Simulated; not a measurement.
GeHCl3: results and run times by method

GeHCl3 has 5 atoms, and is taken here with a charge of −1 and with spin multiplicity 2. A run at the CCSD(T)/def2-SVP level (91 basis functions) finished in 8.4 s, on 1 thread of an AMD EPYC 9R45 (Zen 5). Every run below took under ten seconds.

Neighbour distances: Ge–Cl 2.35 Å, Ge–H 1.56 Å. Single points, computed with an electronic-structure code. Settings: def2-SVP (91 functions); unrestricted. Each run used 1 thread of an AMD EPYC 9R45 (Zen 5).

Method   Energy (hartree)  Correlation energy (hartree)  Wall time  Notes
PBE      −3456.78880       –                             1.1 s
r²SCAN   −3457.58827       –                             3.3 s
HF       −3453.89554       –                             0.80 s
B3LYP    −3457.75692       –                             1.9 s
PBE0-D4  −3456.96320       –                             2.0 s
ωB97M-V  −3457.48938       –                             7.2 s
MP2      −3454.50764       −0.61210                      0.92 s     24 frozen orbitals
CCSD(T)  −3454.55810       −0.66256                      8.4 s      24 frozen orbitals

No ratio to PBE is drawn for the higher levels, because of different settings or searches for a lower state. MP2 gives 92 % of the correlation energy of CCSD(T).

The CCSD(T) run was launched with:
    dft run molecule.yaml --threads 1 --pin off --max-ram 3480MiB --events-out events.jsonl --progress --plain --runs-dir runs

Times are wall-clock times, each measured once on a shared host, where other jobs can slow it. The program was a development build of December 2026, and later builds may differ in speed. Unless noted, its times include a search for a lower state from other starts. The results hold for the settings shown, and need not be converged.
